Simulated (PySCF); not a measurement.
# Timings for C4H10O3SSi: KT2 and PBE0

C4H10O3SSi (SMILES O=S(=O)(O)C1CC[SiH2]C1) has 19 atoms, and is taken here as neutral and with spin multiplicity 1. An NMR calculation at the PBE0/pcSseg-1 level (217 basis functions) needed 81 s in PySCF, on 1 thread of an Arm Neoverse N1. Every run below took under five minutes.

Neighbour distances include: S–O 1.45 to 1.63 Å, C–S 1.80 Å, Si–C 1.90 to 1.91 Å, C–C 1.53 to 1.54 Å. NMR calculations, computed with PySCF 2.14.0 (with in-house routines). Settings: pcSseg-1 (217 functions); density fitting. Each run used 1 thread of an Arm Neoverse N1.

| Method | Mean C shielding (ppm) | Mean H shielding (ppm) | HOMO–LUMO gap (eV) | Wall time | Notes |
| --- | --- | --- | --- | --- | --- |
| KT2 | 152.6 | 28.66 | 6.84 | 1.8 min |  |
| PBE0 | 155.2 | 28.61 | 9.30 | 81 s | continuum solvent, dimethylsulfoxide |

No ratio is drawn from the two times, since the runs differ in settings.

Each time is the wall time of a single run on a host shared with other jobs, which makes it rough. Results belong to these settings; their convergence is not shown here.
